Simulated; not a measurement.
The cost of calculations on C3H7B

C3H7B (SMILES BC=CC) has 11 atoms, and is taken here as neutral and with spin multiplicity 1. A run at the CCSD(T)/def2-TZVPP level (222 basis functions) needed 70 s, on 2 threads of an Arm Neoverse V2. Every run below took under five minutes.

Neighbour distances: C–C 1.34 to 1.48 Å, B–C 1.53 Å, C–H 1.09 to 1.10 Å, B–H 1.20 Å. Single points, computed with an electronic-structure code. Hardware for each run: 2 threads of an Arm Neoverse V2.

Method        Basis                       Energy (hartree)  Correlation energy (hartree)  HOMO–LUMO gap (eV)  Dipole (D)  Wall time  Notes
LDA           def2-TZVPP (222 functions)  −141.96450        –                             4.14                –           1.2 s
revPBE-D4     def2-TZVPP (222 functions)  −143.37117        –                             4.24                –           1.9 s
B97M-V        def2-TZVPP (222 functions)  −143.40970        –                             4.64                –           9.0 s
r²SCAN-D4     def2-TZVPP (222 functions)  −143.29832        –                             4.64                2.29        4.4 s      also forces
CAM-B3LYP-D4  def2-TZVPP (222 functions)  −143.31006        –                             8.57                –           2.7 s
HSE06-D4      def2-TZVPP (222 functions)  −143.19991        –                             5.42                –           2.6 s
PBE0-D4       def2-TZVPP (222 functions)  −143.20983        –                             6.20                –           2.4 s
B2PLYP        def2-TZVPP (222 functions)  −143.25289        –                             –                   –           4.5 s      4 frozen orbitals
MP2           def2-QZVPP (438 functions)  −143.03005        −0.63743                      –                   –           20 s       4 frozen orbitals
RPA@PBE       def2-TZVPP (222 functions)  −143.38995        −1.04130                      –                   –           4.6 s      4 frozen orbitals
CCSD(T)       def2-TZVPP (222 functions)  −143.05656        −0.67067                      –                   –           70 s       4 frozen orbitals

On like hardware and at like settings, B2PLYP/def2-TZVPP took about 3.8 times as long as LDA/def2-TZVPP, RPA@PBE/def2-TZVPP about 3.8 times and CCSD(T)/def2-TZVPP about 58 times. No ratio to LDA/def2-TZVPP is drawn for r²SCAN-D4/def2-TZVPP or MP2/def2-QZVPP, since the runs differ in settings.

The CCSD(T)/def2-TZVPP run was launched with:
    dft run in.yaml --threads 2 --pin off --events-out ev --progress --plain --max-ram 4352MiB

Times are wall-clock times, each measured once on a shared host, where other jobs can slow it. The program was a development build of December 2026, and later builds may differ in speed. Unless noted, its times include a search for a lower state from other starts. The results hold for the settings shown, and need not be converged.
